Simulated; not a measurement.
# The cost of calculations on Zr2Ge

The system is a crystal of composition Zr2Ge. A run at the r²SCAN level (6 atoms, 8×8×8 k mesh) took 44 s, on 1 thread of an Arm Neoverse V2.

Cell: 6 atoms, space group I4/mcm, edges of 5.444 Å, angles of 104.3°, 104.3° and 120.3°, 20.13 Å³ per atom. Single points with forces and stress, run with an electronic-structure code. Settings: an 8×8×8 k mesh; no spin polarisation. Each run used 1 thread of an Arm Neoverse V2.

| Method | Basis | Gap (eV) | Pressure (GPa) | Largest force (eV/Å) | Wall time | Notes |
| --- | --- | --- | --- | --- | --- | --- |
| PBE | PAW, 420 eV | none | 0.0 | 0.000 | 99 s | also bands on a path, DOS, Bader charges, populations and fields on a grid |
| r²SCAN | PAW, 500 eV | none | −0.6 | 0.023 | 44 s |  |

No ratio is drawn from the two times, since the runs differ in settings.

The r²SCAN run was launched with `dft run input.yaml --threads 1 --pin off --max-ram 2560MiB --backend cpu --events-out ev --progress --plain --runs-dir out`.

Times are wall-clock times, each measured once on a shared host, where other jobs can slow it. The program was a development build of December 2026, and later builds may differ in speed. Results belong to these settings; their convergence is not shown here.
